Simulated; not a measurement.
# How long does CCSD(T) take for C2H7NOZn?

C2H7NOZn (SMILES C[N](C)[Zn][OH]) has 12 atoms, and is taken here as neutral and with spin multiplicity 3, which need not be its ground state. A run at the CCSD(T)/def2-SVP level (122 basis functions) finished in 3.3 min, on 2 threads of an Arm Neoverse V1.

Neighbour distances include: Zn–O 1.85 Å, Zn–N 2.15 Å, C–N 1.42 to 1.43 Å, O–H 0.96 Å. Single points, computed with an electronic-structure code. Settings: unrestricted. Hardware for each run: 2 threads of an Arm Neoverse V1.

| Method | Basis | Energy (hartree) | Correlation energy (hartree) | Wall time | Notes |
| --- | --- | --- | --- | --- | --- |
| MP2 | def2-TZVPP (286 functions) | −1988.56714 | −1.59762 | 25 s | 9 frozen orbitals |
| CCSD(T) | def2-SVP (122 functions) | −1987.50299 | −1.02996 | 3.3 min | 9 frozen orbitals |

No ratio is drawn from the two times, since the runs differ in settings.

Another geometry was used too. Neighbour distances include: Zn–O 1.77 Å, Zn–N 1.81 Å, C–N 1.43 Å, O–H 0.96 Å. Single point, computed with an electronic-structure code. Settings: def2-SVPD (173 functions); unrestricted. PBE0 took 14 s on 2 threads of an Arm Neoverse V1. Result: energy −1988.79348 hartree.

Another geometry was used too. Neighbour distances include: Zn–O 1.96 Å, Zn–N 2.30 Å, C–N 1.40 to 1.41 Å, O–H 0.96 Å. Single point, run with an electronic-structure code. Settings: def2-SVP (122 functions); unrestricted; no search from other starts. r²SCAN-D4 took 5.7 s on 2 threads of an Arm Neoverse V1. Result: energy −1989.16578 hartree.

The CCSD(T)/def2-SVP run was launched with `dft run input.yaml --threads 2 --pin off --max-ram 5220MiB --events-out events.jsonl --progress --plain --runs-dir runs`.

Each time is the wall time of a single run on a shared host, where other jobs can slow it. The times of the program are those of a development build of December 2026. Unless noted, its times include a search for a lower state from other starts. Results belong to these settings; their convergence is not shown here.
